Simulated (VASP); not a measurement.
# Timings for Sr2Sc3: PBE and r²SCAN

The system is a crystal of composition Sr2Sc3. A run at the r²SCAN level (5 atoms, 8×8×8 k mesh) finished in 9.1 min in VASP, with 1 MPI rank on an Intel Xeon (Emerald Rapids). Every run below took under ten minutes.

Cell: 5 atoms, space group Pm-3m, edges of 5.598 Å, angles of 90°, 35.09 Å³ per atom. Single points, computed with VASP 6.6.1. Settings: an 8×8×8 k mesh; no spin polarisation.
- PBE (plane waves to 500 eV with PAW (Sc_sv, Sr_sv)): 2.6 min with 1 MPI rank on an AMD EPYC (Zen 5); no gap, pressure 0.1 GPa
- r²SCAN (plane waves to 550 eV with PAW (Sc_sv, Sr_sv)): 9.1 min with 1 MPI rank on an Intel Xeon (Emerald Rapids); no gap, pressure −0.1 GPa

No ratio is drawn from the two times, since the runs differ in hardware and settings. The time of r²SCAN includes a first step with PBE, which took 2.3 min.

Each step of the r²SCAN run was launched with `mpirun -np 1 vasp_std > vasp.out`.

Times are wall-clock times, each measured once on a shared host, where other jobs can slow it. Results belong to these settings; their convergence is not shown here.
